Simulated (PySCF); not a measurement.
# Timings for C5H9FS2: TPSS and WP04

C5H9FS2 (SMILES CCCSC(=S)CF) has 17 atoms, and is taken here as neutral and with spin multiplicity 1. An NMR calculation at the WP04/pcSseg-1 level (195 basis functions) finished in 29 s in PySCF, on 1 thread of an Intel Xeon Platinum 8488C (Sapphire Rapids). Every run below took under a minute.

Neighbour distances: C–S 1.63 to 1.82 Å, C–F 1.37 Å, C–C 1.50 to 1.52 Å, C–H 1.09 to 1.10 Å. NMR calculation, run with PySCF 2.14.0 (with in-house routines). Settings: pcSseg-1 (195 functions); density fitting; continuum solvent, chloroform. WP04 took 29 s on 1 thread of an Intel Xeon Platinum 8488C (Sapphire Rapids). Result: mean C shielding 86.8 ppm, mean H shielding 29.17 ppm, HOMO–LUMO gap 3.65 eV.

Another geometry was used too. Neighbour distances: C–S 1.63 to 1.82 Å, C–F 1.37 Å, C–C 1.50 to 1.53 Å, C–H 1.09 to 1.10 Å. Single point, computed with PySCF 2.14.0 (with in-house routines). Settings: 6-31+G* (170 functions); density fitting. TPSS took 34 s on 1 thread of an Intel Xeon Platinum 8488C (Sapphire Rapids). Result: energy −1092.22232 hartree, HOMO–LUMO gap 2.78 eV, dipole 1.30 D.

Each time is the wall time of a single run on a host shared with other jobs, which makes it rough. Results belong to these settings; their convergence is not shown here.
